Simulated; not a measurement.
# RuSn2 at 2 levels of theory: results, times and hardware

The system is a crystal of composition RuSn2. A relaxation of cell and atoms at the r²SCAN level (3 atoms, 12×12×12 k mesh) took 86 s, on 1 thread of an Arm Neoverse V2.

Starting cell: 3 atoms, space group Fm-3m, edges of 4.537 Å, angles of 60°, 22.01 Å³ per atom. Relaxation of cell and atoms, computed with an electronic-structure code. Settings: plane waves to 500 eV with PAW; a 12×12×12 k mesh; no spin polarisation. r²SCAN took 86 s on 1 thread of an Arm Neoverse V2. Result: relaxed volume 21.21 Å³/atom, no gap.

Starting cell: 3 atoms, space group Fm-3m, edges of 4.525 Å, angles of 60°, 21.83 Å³ per atom. Relaxation of cell and atoms, computed with an electronic-structure code. Settings: plane waves to 420 eV with PAW; a 12×12×12 k mesh; no spin polarisation. PBEsol took 24 s on 1 thread of an Intel Xeon Platinum 8488C (Sapphire Rapids). Result: relaxed volume 20.97 Å³/atom, no gap.

The r²SCAN run was launched with `dft run input.yaml --threads 1 --pin off --max-ram 2560MiB --backend cpu --events-out ev --progress --plain --runs-dir out`.

Each time is the wall time of a single run on a shared host, where other jobs can slow it. The program was a development build of December 2026, and later builds may differ in speed. Results belong to these settings; their convergence is not shown here.
